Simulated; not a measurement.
# What LDA and r²SCAN cost for CoB17O26

The system is a supercell of composition CoB17O26 with a charge of +1 per cell. A run at the r²SCAN level (44 atoms, 1×1×1 shifted k mesh) needed 20 s, on 8 threads of an Arm Neoverse V1. Every run below took under a minute.

Cell: 44 atoms, edges of 7.531, 7.531 and 8.366 Å, angles of 90°, 90° and 120°, 9.34 Å³ per atom. Single points with forces, computed with an electronic-structure code. Settings: a 1×1×1 shifted k mesh; spin-polarised; total moment held. Each run used 8 threads of an Arm Neoverse V1.
- LDA (plane waves to 420 eV with PAW (an earlier set)): 9.5 s; gap 0.42 eV, largest force 0.367 eV/Å, net moment 1.00 μB
- PBEsol (plane waves to 550 eV with PAW (an earlier set)): 14 s; gap 0.65 eV, largest force 0.022 eV/Å, net moment 1.00 μB
- r²SCAN (plane waves to 500 eV with PAW (an earlier set)): 20 s; gap 1.55 eV, net moment 1.00 μB

No ratio to LDA is drawn for r²SCAN, since the runs differ in settings.

The r²SCAN run was launched with `dft run input.yaml --threads 8 --pin off --max-ram 19783MiB --backend cpu --events-out ev --progress --plain --runs-dir out`.

Times are wall-clock times, each measured once on a host shared with other jobs, which makes it rough. The program was a development build of December 2026, and later builds may differ in speed. With spin, its times can include a search for a lower state. Gaps lie between the cell's highest filled and lowest empty level on the k mesh. The 1×1×1 mesh is coarse, and a denser one would cost more. Some runs may not have reached the lowest state. The results hold for the settings shown, and need not be converged.
